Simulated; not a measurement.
What PBE and CCSD(T) cost for MgAlSiH5

MgAlSiH5 has 8 atoms, and is taken here as neutral and with spin multiplicity 1. A run at the CCSD(T)/def2-TZVPP level (186 basis functions) finished in 32 s, on 2 threads of an Arm Neoverse V2. Every run below took under a minute.

Neighbour distances include: Al–Si 2.42 Å, Mg–Si 2.58 Å, Si–H 1.50 Å, Al–H 1.59 Å. Single points, run with an electronic-structure code. Settings: def2-TZVPP (186 functions). Each one ran with 2 threads of an Arm Neoverse V2.

Method     Energy (hartree)  Correlation energy (hartree)  HOMO–LUMO gap (eV)  Wall time  Notes
PBE-D4     −734.56134        –                             –                   1.6 s
r²SCAN-D4  −734.89394        –                             –                   3.6 s
B3LYP-D4   −735.06178        –                             –                   2.0 s
PBE0-D4    −734.63595        –                             4.61                2.1 s
ωB97M-V    −734.90676        –                             –                   9.0 s
CCSD(T)    −733.82800        −0.48037                      –                   32 s       11 frozen orbitals

On like hardware and at like settings, r²SCAN-D4 took about 2.2 times as long as PBE-D4, ωB97M-V about 5.5 times and CCSD(T) about 19 times.

The CCSD(T) run was launched with:
    dft run in.yaml --threads 2 --pin off --events-out ev --progress --plain --max-ram 4352MiB

Times are wall-clock times, each measured once on a host shared with other jobs, which makes it rough. The program was a development build of December 2026, and later builds may differ in speed. Unless noted, its times include a search for a lower state from other starts. Results belong to these settings; their convergence is not shown here.
